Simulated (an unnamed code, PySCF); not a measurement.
# Timings for C3H5NO2: r²SCAN, CCSD(T) and more

C3H5NO2 (SMILES NC(=O)CC=O) has 11 atoms, and is taken here as neutral and with spin multiplicity 1. A run at the CCSD(T)/def2-SVP level (109 basis functions) finished in 14 s in the unnamed code, on 2 threads of an Intel Xeon at 2.7 GHz.

Neighbour distances include: C–O 1.21 Å, C–N 1.35 Å, C–C 1.50 to 1.53 Å, N–H 1.01 to 1.02 Å. Single points, run with the unnamed code. Hardware for each run: 2 threads of an Intel Xeon at 2.7 GHz.
- MP2 (def2-TZVPP, 256 functions; 6 frozen orbitals): 7.2 s; energy −321.98026 hartree, correlation energy −1.14677 hartree
- CCSD(T) (def2-SVP, 109 functions; 6 frozen orbitals): 14 s; energy −321.44414 hartree, correlation energy −0.98855 hartree

No cost ratio is given, since the runs differ in settings.

Another geometry was used too. Neighbour distances include: C–O 1.20 to 1.21 Å, C–N 1.34 Å, C–C 1.50 to 1.54 Å, N–H 1.01 Å. NMR calculation, run with PySCF 2.14.0 (with in-house routines). Settings: pcSseg-1 (127 functions); density fitting; PBE0. Result: mean C shielding 44.6 ppm, mean H shielding 26.06 ppm, HOMO–LUMO gap 6.12 eV.

Another geometry was used too. Neighbour distances include: C–O 1.20 to 1.21 Å, C–N 1.35 Å, C–C 1.50 to 1.54 Å, N–H 1.01 Å. Single point, computed with the unnamed code. Settings: def2-SVP (109 functions); no search from other starts. r²SCAN-D4 took 1.6 s on 2 threads of an Intel Xeon at 2.7 GHz. Result: energy −322.12228 hartree.

The CCSD(T)/def2-SVP run was launched with `dft run input.yaml --threads 2 --pin off --max-ram 4350MiB --events-out events.jsonl --progress --plain --runs-dir runs`.

Each time is the wall time of a single run on a host shared with other jobs, which makes it rough. The times of the unnamed code are those of a development build of December 2026. Unless noted, its times include a search for a lower state from other starts. Results belong to these settings; their convergence is not shown here.
